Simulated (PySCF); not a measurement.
# Timings for C7H5FO2: KT3, PBE0 and more

C7H5FO2 (SMILES O=C(O)c1cccc(F)c1) has 15 atoms, and is taken here as neutral and with spin multiplicity 1. An NMR calculation at the PBE0/pcSseg-2 level (430 basis functions) finished in 86 s in PySCF, on 2 threads of an Intel Xeon Platinum 8259CL (Cascade Lake). Every run below took under five minutes.

Neighbour distances include: C–F 1.34 Å, C–O 1.20 to 1.34 Å, C–C 1.38 to 1.48 Å, O–H 0.97 Å. NMR calculations, run with PySCF 2.14.0 (with in-house routines). Settings: pcSseg-2 (430 functions); density fitting. Each run used 2 threads of an Intel Xeon Platinum 8259CL (Cascade Lake).

| Method | Mean C shielding (ppm) | Mean H shielding (ppm) | HOMO–LUMO gap (eV) | Wall time | Notes |
| --- | --- | --- | --- | --- | --- |
| KT3 | 48.6 | 24.31 | 3.99 | 2.1 min |  |
| B97-2 | 42.0 | 24.06 | 5.55 | 82 s |  |
| PBE0 | 39.8 | 23.88 | 5.83 | 86 s | also field gradients |
| ωB97X-D | 38.3 | 23.96 | 9.30 | 2.0 min |  |

No ratio to KT3 is drawn for B97-2, PBE0 or ωB97X-D, because of different settings or possibly different loads on the hosts.

Each time is the wall time of a single run on a host shared with other jobs, which makes it rough. Results belong to these settings; their convergence is not shown here.
